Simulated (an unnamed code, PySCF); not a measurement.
# SnCl at 12 levels of theory: results, times and hardware

SnCl has 2 atoms, and is taken here as neutral and with spin multiplicity 2. A run at the CCSD(T)/def2-SVP level (44 basis functions) finished in PySCF, on 1 thread of an Arm Neoverse V2.

Neighbour distances: Sn–Cl 2.39 Å. Single points, run with the unnamed code. Settings: def2-TZVPP (92 functions); unrestricted; core potential. Hardware for each run: 1 thread of an Arm Neoverse V1.

| Method | Energy (hartree) | Correlation energy (hartree) | Wall time | Notes |
| --- | --- | --- | --- | --- |
| PBE | −674.35900 | – | 3.0 s |  |
| SVWN5 | −672.73303 | – | 2.5 s |  |
| r²SCAN | −674.59587 | – | 7.2 s |  |
| HF | −672.91381 | – | 2.0 s |  |
| B3LYP | −674.63759 | – | 3.9 s |  |
| PBE0-D4 | −674.40247 | – | 4.2 s |  |
| ωB97M-V | −674.47765 | – | 13 s |  |
| B2PLYP | −674.21028 | – | 4.5 s | 9 frozen orbitals |
| MP2 | −673.38199 | −0.46817 | 2.7 s | 9 frozen orbitals |
| RPA@PBE | −673.58503 | −0.70082 | 6.0 s | 9 frozen orbitals |

No ratio to PBE is drawn for the higher levels, because of searches for a lower state.

Another geometry was used too. Neighbour distances: Sn–Cl 2.37 Å. Single points, computed with PySCF 2.14.0. Settings: def2-SVP (44 functions); unrestricted; core potential. Each run used 1 thread of an Arm Neoverse V2.

| Method | Energy (hartree) | Correlation energy (hartree) | Dipole (D) | Notes |
| --- | --- | --- | --- | --- |
| PBE | −674.18914 | – | 2.17 |  |
| r²SCAN | −674.43026 | – | 2.40 |  |
| PBE0 | −674.23396 | – | 2.50 |  |
| B2PLYP | −673.95769 | – | – | 9 frozen orbitals |
| CCSD(T) | −672.97625 | −0.22939 | – | 9 frozen orbitals |

No ratio to PBE is drawn for the higher levels, since the runs differ in settings.

The CCSD(T)/def2-SVP run was launched with `OMP_NUM_THREADS=1 python calc.py`.

Each time is the wall time of a single run on a host shared with other jobs, which makes it rough. The unnamed code was a development build of December 2026, and later builds may differ in speed. Unless noted, its times include a search for a lower state from other starts. Results belong to these settings; their convergence is not shown here.
